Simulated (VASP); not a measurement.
# What PBE and HSE06 cost for NdTiGe

The system is a crystal of composition NdTiGe. A run at the HSE06 level (6 atoms, 3×3×1 k mesh) took 19 min in VASP, with 4 MPI ranks on an AMD EPYC 7R43 (Zen 3).

Cell: 6 atoms, space group P4/nmm, edges of 4.110, 4.110 and 7.836 Å, angles of 90°, 22.06 Å³ per atom. Single point with forces, stress, populations and field gradients, run with VASP 6.6.1. Settings: plane waves to 520 eV with PAW (Ge_d, Nd, Ti_sv); an 8×8×4 k mesh; spin-polarised. PBE took 6.3 min with 4 MPI ranks on an Intel Xeon Platinum 8488C (Sapphire Rapids). Result: no gap, pressure 1.4 GPa, largest force 0.046 eV/Å, net moment 6.95 μB.

Another cell: 6 atoms, space group P4/nmm, edges of 4.135, 4.135 and 7.782 Å, angles of 90°, 22.17 Å³ per atom. Single point with forces, stress, populations and fields on a grid, run with VASP 6.6.1. Settings: plane waves to 520 eV with PAW (Ge_d, Nd, Ti_sv); a 3×3×1 k mesh; spin-polarised. HSE06 took 19 min with 4 MPI ranks on an AMD EPYC 7R43 (Zen 3). Result: no gap, pressure 0.1 GPa, largest force 0.993 eV/Å, net moment 1.09 μB.

The forces show that the atoms are well away from equilibrium. The time of HSE06 includes a first step with PBE, which took 77 s.

Each step of the HSE06 run was launched with `mpirun -np 4 vasp_std > vasp.out`.

Times are wall-clock times, each measured once on a host shared with other jobs, which makes it rough. The 3×3×1 mesh is coarse, and a denser one would cost more. Some runs may not have reached the lowest state. The results hold for the settings shown, and need not be converged.
